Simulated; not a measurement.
# The cost of calculations on BeSi18N24

The system is a supercell of composition BeSi18N24. A run at the HSE06 level (43 atoms, 1×1×1 shifted k mesh) needed 7.3 s, on one NVIDIA H100 GPU and 4 threads of an AMD EPYC 7R13 (Zen 3). Every run below took under ten seconds.

Cell: 43 atoms, edges of 7.625, 7.625 and 8.731 Å, angles of 90°, 90° and 120°, 10.22 Å³ per atom. Single points with forces, populations and analysis of states, computed with an electronic-structure code. Settings: a 1×1×1 shifted k mesh; no spin polarisation; symmetry off. Each run used one NVIDIA H100 GPU and 4 threads of an AMD EPYC 7R13 (Zen 3).

| Method | Basis | Gap (eV) | Largest force (eV/Å) | Wall time |
| --- | --- | --- | --- | --- |
| r²SCAN | PAW, 500 eV | 3.72 | 0.514 | 3.0 s |
| HSE06 | PAW, 420 eV | 4.45 | 0.537 | 7.3 s |

No cost ratio is given, since the runs differ in settings. The forces show that the atoms are well away from equilibrium.

The HSE06 run was launched with `dft run in.yaml --threads 4 --pin off --max-ram 42750MiB --runs-dir r --events-out ev --progress --plain --backend cuda --devices 0, --max-vram 37GiB`.

Times are wall-clock times, each measured once on a host shared with other jobs, which makes it rough. Other jobs may have used the GPU too. The program was a development build of December 2026, and later builds may differ in speed. Gaps lie between the cell's highest filled and lowest empty level on the k mesh. The 1×1×1 mesh is coarse, and a denser one would cost more. The results hold for the settings shown, and need not be converged.
